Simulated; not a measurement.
CH2NSi: results and run times by method

CH2NSi has 5 atoms, and is taken here as neutral and with spin multiplicity 2. A run at the CCSD(T)/def2-TZVPP level (132 basis functions) finished in 25 s, on 2 threads of an Intel Xeon at 2.6 GHz. Every run below took under a minute.

Neighbour distances: Si–N 1.58 Å, Si–C 1.72 Å, N–H 1.01 Å, C–H 1.09 Å. Single points, run with an electronic-structure code. Settings: def2-TZVPP (132 functions); unrestricted. Each one ran with 2 threads of an Intel Xeon at 2.6 GHz.

Method     Energy (hartree)  Correlation energy (hartree)  Wall time  Notes
PBE-D4     −383.18354        –                             2.9 s
r²SCAN-D4  −383.36282        –                             5.5 s
B3LYP-D4   −383.46488        –                             3.1 s
PBE0-D4    −383.20127        –                             4.1 s
ωB97M-V    −383.37734        –                             13 s
CCSD(T)    −382.79405        −0.48244                      25 s       7 frozen orbitals

No ratio to PBE-D4 is drawn for the higher levels, because of different settings or searches for a lower state. ⟨S²⟩ of the unrestricted determinant reaches 1.62, against 0.75 for a pure spin state. The T1 diagnostic reaches 0.087, so coupled cluster is less dependable here than usual.

The CCSD(T) run was launched with:
    dft run in.yaml --threads 2 --pin off --events-out ev --progress --plain --max-ram 4352MiB

Each time is the wall time of a single run on a shared host, where other jobs can slow it. The times of the program are those of a development build of December 2026. Unless noted, its times include a search for a lower state from other starts. The results hold for the settings shown, and need not be converged.
